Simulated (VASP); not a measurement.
# What PBE and HSE06 cost for YMoN

The system is a crystal of composition YMoN. A run at the HSE06 level (6 atoms, 3×3×1 k mesh) took 14 min in VASP, with 1 MPI rank on an AMD EPYC 7R13 (Zen 3).

Cell: 6 atoms, space group P4/nmm, edges of 3.333, 3.333 and 8.438 Å, angles of 90°, 15.62 Å³ per atom. Single points with forces and stress, run with VASP 6.6.1. Settings: no spin polarisation.
- PBE (plane waves to 600 eV with PAW (Mo_sv, N, Y_sv); 10×10×4 mesh): 4.3 min with 1 MPI rank on an Intel Xeon; no gap, pressure −5.2 GPa, largest force 3.035 eV/Å
- HSE06 (plane waves to 520 eV with PAW (Mo_sv, N, Y_sv); 3×3×1 mesh): 14 min with 1 MPI rank on an AMD EPYC 7R13 (Zen 3); gap 0.27 eV, pressure −8.4 GPa, largest force 4.188 eV/Å

No cost ratio is given, since the runs differ in hardware and settings. The forces show that the atoms are well away from equilibrium. The time of HSE06 includes a first step with PBE, which took 34 s.

Each step of the HSE06 run was launched with `mpirun -np 1 vasp_std > vasp.out`.

Each time is the wall time of a single run on a host shared with other jobs, which makes it rough. Gaps are read on the k mesh, which can miss the band edges. The 3×3×1 mesh is coarse, and a denser one would cost more. Results belong to these settings; their convergence is not shown here.
